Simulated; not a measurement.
What PBE and HSE06 cost for Ga2Se3

The system is a crystal of composition Ga2Se3. A run at the HSE06 level (5 atoms, 4×4×4 k mesh) finished in 2.4 min, on 4 threads of an Arm Neoverse V1. Every run below took under five minutes.

Cell: 5 atoms, space group Imm2, edges of 6.752 Å, angles of 146.8°, 60.7° and 130.7°, 25.31 Å³ per atom. Single points with forces, stress and bands on a path, run with an electronic-structure code. Settings: no spin polarisation.

Method  Basis        k mesh  Gap (eV)  Pressure (GPa)  Largest force (eV/Å)  Wall time  Hardware                                                Notes
PBE     PAW, 420 eV  8×8×8   0.63      2.3             0.314                 15 s       4 threads, Arm Neoverse V1
r²SCAN  PAW, 500 eV  8×8×8   1.07      0.0             0.005                 29 s       4 threads, Arm Neoverse V1
HSE06   PAW, 420 eV  4×4×4   1.59      0.4             0.018                 2.4 min    4 threads, Arm Neoverse V1
PBE0    PAW, 420 eV  4×4×4   2.24      0.2             0.027                 2.0 min    4 threads, Intel Xeon Platinum 8488C (Sapphire Rapids)  also fields on a grid

No ratio to PBE is drawn for r²SCAN, HSE06 or PBE0, since the runs differ in hardware or settings.

Starting cell: 5 atoms, space group Imm2, edges of 6.839 Å, angles of 146.8°, 60.8° and 130.6°, 26.33 Å³ per atom. Relaxations of cell and atoms, run with an electronic-structure code. Settings: an 8×8×8 k mesh; no spin polarisation. Each one ran with 4 threads of an Intel Xeon Platinum 8488C (Sapphire Rapids).

Method  Basis        Relaxed volume (Å³/atom)  Gap (eV)  Wall time  Notes
LDA     PAW, 420 eV  23.45                     0.49      45 s
r²SCAN  PAW, 500 eV  25.31                     1.07      71 s       also fields on a grid

No ratio is drawn from the two times, since the runs differ in settings.

The HSE06 run was launched with:
    dft run input.yaml --threads 4 --pin off --max-ram 4608MiB --backend cpu --events-out ev --progress --plain --runs-dir out

Times are wall-clock times, each measured once on a host shared with other jobs, which makes it rough. The program was a development build of December 2026, and later builds may differ in speed. Gaps are read on the k mesh, which can miss the band edges. The results hold for the settings shown, and need not be converged.
